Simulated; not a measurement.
# The cost of calculations on C2H7BSe

C2H7BSe has 11 atoms, and is taken here as neutral and with spin multiplicity 1. A run at the CCSD(T)/def2-TZVPP level (239 basis functions) took 2.2 min, on 4 threads of an Arm Neoverse V2.

Neighbour distances include: C–Se 1.99 Å, B–Se 2.35 Å, B–C 1.55 to 1.57 Å, Se–H 1.47 Å. Single points, computed with an electronic-structure code. Each one ran with 4 threads of an Arm Neoverse V2.

| Method | Basis | Energy (hartree) | Correlation energy (hartree) | HOMO–LUMO gap (eV) | Dipole (D) | Wall time | Notes |
| --- | --- | --- | --- | --- | --- | --- | --- |
| LDA | def2-TZVPP (239 functions) | −2502.38199 | – | 4.75 | – | 1.1 s |  |
| revPBE-D4 | def2-TZVPP (239 functions) | −2506.66015 | – | 4.83 | – | 1.8 s |  |
| B97M-V | def2-TZVPP (239 functions) | −2506.44202 | – | 5.34 | – | 8.5 s |  |
| r²SCAN-D4 | def2-TZVPP (239 functions) | −2506.78703 | – | 5.31 | 1.22 | 4.1 s | also forces |
| HSE06-D4 | def2-TZVPP (239 functions) | −2506.44666 | – | 6.05 | – | 2.9 s |  |
| PBE0-D4 | def2-TZVPP (239 functions) | −2506.45132 | – | 6.82 | – | 2.6 s |  |
| r²SCANh-D4 | def2-TZVPP (239 functions) | −2506.78123 | – | 6.05 | – | 4.5 s |  |
| PBE-QIDH | def2-TZVPP (239 functions) | −2506.11363 | – | – | – | 4.9 s | 12 frozen orbitals |
| MP2 | def2-QZVPP (470 functions) | −2505.49637 | −1.07264 | – | – | 21 s | 12 frozen orbitals |
| RPA@PBE | def2-TZVPP (239 functions) | −2505.55198 | −1.22776 | – | – | 4.6 s | 12 frozen orbitals |
| CCSD(T) | def2-TZVPP (239 functions) | −2505.18416 | −0.81278 | – | – | 2.2 min | 12 frozen orbitals |

With matching settings and hardware, PBE-QIDH/def2-TZVPP took about 4.3 times as long as LDA/def2-TZVPP, RPA@PBE/def2-TZVPP about 4.0 times and CCSD(T)/def2-TZVPP about 120 times. No ratio to LDA/def2-TZVPP is drawn for r²SCAN-D4/def2-TZVPP or MP2/def2-QZVPP, since the runs differ in settings.

The CCSD(T)/def2-TZVPP run was launched with `dft run in.yaml --threads 4 --pin off --events-out ev --progress --plain --max-ram 10444MiB`.

Each time is the wall time of a single run on a shared host, where other jobs can slow it. The program was a development build of December 2026, and later builds may differ in speed. Unless noted, its times include a search for a lower state from other starts. The results hold for the settings shown, and need not be converged.
